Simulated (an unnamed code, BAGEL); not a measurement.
# C4H3B: results and run times by method

C4H3B (SMILES C#CBC#C) has 8 atoms, and is taken here as neutral and with spin multiplicity 3, which need not be its ground state. A run at the r²SCAN-D4/def2-SVP level (85 basis functions) finished in 6.6 s in the unnamed code, on 1 thread of an Intel Xeon at 2.5 GHz (Skylake/Cascade Lake). Every run below took under ten seconds.

Neighbour distances: C–C 1.21 Å, B–C 1.50 Å, C–H 1.05 Å, B–H 1.17 Å. Single point, computed with the unnamed code. Settings: def2-SVP (85 functions); unrestricted; no search from other starts. r²SCAN-D4 took 6.6 s on 1 thread of an Intel Xeon at 2.5 GHz (Skylake/Cascade Lake). Result: energy −178.56513 hartree.

Neighbour distances: C–C 1.21 Å, B–C 1.50 Å, C–H 1.05 Å, B–H 1.17 Å. Single point, run with BAGEL 1.2.2. Settings: def2-SVP (85 functions); restricted open-shell; density fitting with qzvpp-jkfit. HF took 4.5 s on 1 thread of an Arm Neoverse V2. Result: energy −177.46590 hartree, dipole 1.68 D.

The r²SCAN-D4 run was launched with `dft run input.yaml --threads 1 --pin off --max-ram 2610MiB --events-out events.jsonl --progress --plain --runs-dir runs`.

Times are wall-clock times, each measured once on a host shared with other jobs, which makes it rough. The times of the unnamed code are those of a development build of December 2026. The results hold for the settings shown, and need not be converged.
